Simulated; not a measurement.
# Timings for In31CP32: PBEsol and HSE06

The system is a supercell of composition In31CP32 with a charge of −1 per cell. A run at the HSE06 level (64 atoms, 1×1×1 shifted k mesh) took 44 s, on one NVIDIA GB300 GPU and 8 threads of an Arm Neoverse V2. Every run below took under a minute.

Cell: 64 atoms, edges of 11.756 Å, angles of 90°, 25.39 Å³ per atom. Single point with forces, populations and analysis of states, run with an electronic-structure code. Settings: plane waves to 420 eV with PAW; a 1×1×1 shifted k mesh; no spin polarisation; symmetry off. HSE06 took 44 s on one NVIDIA GB300 GPU and 8 threads of an Arm Neoverse V2. Result: largest force 0.167 eV/Å.

At one k point in this cell, the results of HSE06 may be off.

Starting cell: 64 atoms, edges of 11.756 Å, angles of 90°, 25.39 Å³ per atom. Its atoms' positions may differ from those above. Relaxation of the atoms, run with an electronic-structure code. Further output: populations. Settings: plane waves to 420 eV with PAW; a 1×1×1 shifted k mesh; no spin polarisation; symmetry off. PBEsol took 11 s on one NVIDIA GB300 GPU and 8 threads of an Arm Neoverse V2. Result: gap 0.71 eV.

The HSE06 run was launched with `dft run in.yaml --threads 8 --pin off --max-ram 118750MiB --runs-dir r --events-out ev --progress --plain --backend cuda --devices 0,`.

Each time is the wall time of a single run on a shared host, where other jobs can slow it. Other jobs may have used the GPU too. The program was a development build of December 2026, and later builds may differ in speed. Gaps lie between the cell's highest filled and lowest empty level on the k mesh. The results hold for the settings shown, and need not be converged.
